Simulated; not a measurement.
# The cost of calculations on C15H21O3S3Tb

C15H21O3S3Tb has 43 atoms, and is taken here as neutral and with spin multiplicity 7, which need not be its ground state. A run at the RPA@PBE/def2-SVP level (489 basis functions) needed 23 s, on one NVIDIA H100 GPU and 2 threads of an AMD EPYC 7R13 (Zen 3), building on an earlier run. Every run below took under a minute.

Neighbour distances include: Tb–S 2.78 to 2.79 Å, Tb–O 2.20 Å, Tb–C 3.34 Å, C–S 1.71 Å. Single points, run with an electronic-structure code. Settings: unrestricted; no search from other starts; core potential; started from an earlier run. Each run used one NVIDIA H100 GPU and 2 threads of an AMD EPYC 7R13 (Zen 3).

| Method | Basis | Energy (hartree) | Correlation energy (hartree) | Dipole (D) | Wall time | Notes |
| --- | --- | --- | --- | --- | --- | --- |
| PBE-D4 | def2-TZVP (888 functions) | −2827.29189 | – | 2.72 | 34 s | density fitting; also forces |
| r²SCAN-D4 | def2-TZVP (888 functions) | −2827.99066 | – | – | 28 s | density fitting |
| PBE0-D4 | def2-TZVP (888 functions) | −2827.27732 | – | – | 28 s | density fitting |
| r²SCAN0-D4 | def2-TZVP (888 functions) | −2827.78519 | – | – | 44 s | density fitting |
| MP2 | def2-SVP (489 functions) | −2821.72026 | −3.85041 | – | 19 s | 37 frozen orbitals |
| RPA@PBE | def2-SVP (489 functions) | −2823.51476 | −5.95087 | – | 23 s | 37 frozen orbitals |

No ratio to PBE-D4/def2-TZVP is drawn for the higher levels, since the runs differ in settings.

The RPA@PBE/def2-SVP run was launched with `dft run in.yaml --threads 2 --pin off --events-out ev --progress --plain --max-ram 22528MiB --backend cuda --devices 0, --max-vram 18GiB`.

Each time is the wall time of a single run on a host shared with other jobs, which makes it rough. Other jobs may have used the GPU too. The program was a development build of December 2026, and later builds may differ in speed. The results hold for the settings shown, and need not be converged.
